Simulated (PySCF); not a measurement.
# Timings for C6H7O2: PBE, PBE0 and more

C6H7O2 (SMILES O=C1C=C([O-])CCC1) has 15 atoms, and is taken here with a charge of −1 and with spin multiplicity 1. An NMR calculation at the PBE0/pcSseg-1 level (171 basis functions) finished in 24 s in PySCF, on 1 thread of an Arm Neoverse V2. Every run below took under five minutes.

Neighbour distances: C–O 1.25 Å, C–C 1.40 to 1.54 Å, C–H 1.08 to 1.10 Å. NMR calculations with field gradients, run with PySCF 2.14.0 (with in-house routines). Settings: density fitting.
- KT2 (6-311+G(2d,p), 258 functions; also a triplet excitation): 67 s on 1 thread of an Arm Neoverse V1; mean C shielding 96.6 ppm, mean H shielding 29.51 ppm, HOMO–LUMO gap 3.20 eV
- PBE (pcSseg-1, 171 functions; also a triplet excitation): 22 s on 1 thread of an Arm Neoverse V2; mean C shielding 83.3 ppm, mean H shielding 29.46 ppm, HOMO–LUMO gap 3.72 eV
- PBE0 (pcSseg-1, 171 functions; also fields on a grid): 24 s on 1 thread of an Arm Neoverse V2; mean C shielding 86.9 ppm, mean H shielding 29.60 ppm, HOMO–LUMO gap 5.67 eV

No ratio to PBE/pcSseg-1 is drawn for PBE0/pcSseg-1, since the runs differ in settings.

Each time is the wall time of a single run on a shared host, where other jobs can slow it. The results hold for the settings shown, and need not be converged.
